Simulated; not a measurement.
# What PBEsol and HSE06 cost for Li31GeF32

The system is a supercell of composition Li31GeF32 with a charge of +1 per cell. A run at the HSE06 level (64 atoms, 1×1×1 shifted k mesh) needed 82 s, on 7 threads of an Arm Neoverse V2. Every run below took under five minutes.

Cell: 64 atoms, edges of 8.015 Å, angles of 90°, 8.05 Å³ per atom. Single point with forces, populations and analysis of states, run with an electronic-structure code. Settings: plane waves to 420 eV with PAW; a 1×1×1 shifted k mesh; no spin polarisation; symmetry off. HSE06 took 82 s on 7 threads of an Arm Neoverse V2. Result: gap 6.80 eV, largest force 0.049 eV/Å.

Starting cell: 64 atoms, edges of 8.015 Å, angles of 90°, 8.05 Å³ per atom. Its atoms' positions may differ from those above. Relaxation of the atoms, run with an electronic-structure code. Further output: populations. Settings: plane waves to 420 eV with PAW; a 1×1×1 shifted k mesh; no spin polarisation; symmetry off. PBEsol took 20 s on 7 threads of an Arm Neoverse V2. Result: gap 5.34 eV.

The HSE06 run was launched with `dft run in.yaml --threads 7 --pin off --max-ram 13300MiB --runs-dir r --events-out ev --progress --plain`.

Each time is the wall time of a single run on a shared host, where other jobs can slow it. The times of the program are those of a development build of December 2026. Gaps lie between the cell's highest filled and lowest empty level on the k mesh. The 1×1×1 mesh is coarse, and a denser one would cost more. The results hold for the settings shown, and need not be converged.
